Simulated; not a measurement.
# The cost of calculations on PtSi3

PtSi3 has 4 atoms, and is taken here as neutral and with spin multiplicity 1. A run at the PBE0-D4/def2-TZVP level (151 basis functions) finished in 3.0 s, on 4 threads of an Arm Neoverse N1, building on an earlier run. Every run below took under ten seconds.

Neighbour distances: Pt–Si 2.32 to 2.55 Å, Si–Si 2.33 Å. Single points, run with an electronic-structure code. Settings: def2-TZVP (151 functions); no search from other starts; core potential; started from an earlier run. Each one ran with 4 threads of an Arm Neoverse N1.
- PBE-D4: 2.3 s; energy −987.48289 hartree, HOMO–LUMO gap 0.96 eV
- r²SCAN-D4: 6.0 s; energy −987.82347 hartree, HOMO–LUMO gap 1.19 eV
- PBE0-D4: 3.0 s; energy −987.47400 hartree, HOMO–LUMO gap 2.38 eV

No ratio to PBE-D4 is drawn for r²SCAN-D4 or PBE0-D4, because of a start from an earlier run.

The PBE0-D4 run was launched with `dft run in.yaml --threads 4 --pin off --events-out ev --progress --plain --max-ram 3916MiB`.

Times are wall-clock times, each measured once on a host shared with other jobs, which makes it rough. The times of the program are those of a development build of December 2026. Results belong to these settings; their convergence is not shown here.
